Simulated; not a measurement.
# Timings for C2H2OSe: PBE, CCSD(T) and more

C2H2OSe has 6 atoms, and is taken here as neutral and with spin multiplicity 1. A run at the CCSD(T)/def2-TZVPP level (169 basis functions) needed 23 s, on 2 threads of an AMD EPYC 9R45 (Zen 5).

Neighbour distances: C–Se 1.72 Å, C–O 1.53 Å, C–C 1.29 Å, O–H 0.97 Å. Single points, computed with an electronic-structure code. Settings: def2-TZVPP (169 functions). Each one ran with 2 threads of an AMD EPYC 9R45 (Zen 5).

| Method | Energy (hartree) | Correlation energy (hartree) | HOMO–LUMO gap (eV) | Wall time | Notes |
| --- | --- | --- | --- | --- | --- |
| PBE-D4 | −2553.55007 | – | – | 0.90 s |  |
| r²SCAN-D4 | −2553.98210 | – | – | 1.4 s |  |
| B3LYP-D4 | −2554.11730 | – | – | 1.1 s |  |
| PBE0-D4 | −2553.61510 | – | 3.01 | 1.1 s |  |
| ωB97M-V | −2553.88388 | – | – | 3.2 s |  |
| CCSD(T) | −2552.33931 | −0.87020 | – | 23 s | 12 frozen orbitals |

On like hardware and at like settings, ωB97M-V took about 2.3 times as long as r²SCAN-D4, and CCSD(T) about 16 times.

The CCSD(T) run was launched with `dft run in.yaml --threads 2 --pin off --events-out ev --progress --plain --max-ram 4352MiB`.

Times are wall-clock times, each measured once on a host shared with other jobs, which makes it rough. The program was a development build of December 2026, and later builds may differ in speed. Unless noted, its times include a search for a lower state from other starts. The results hold for the settings shown, and need not be converged.
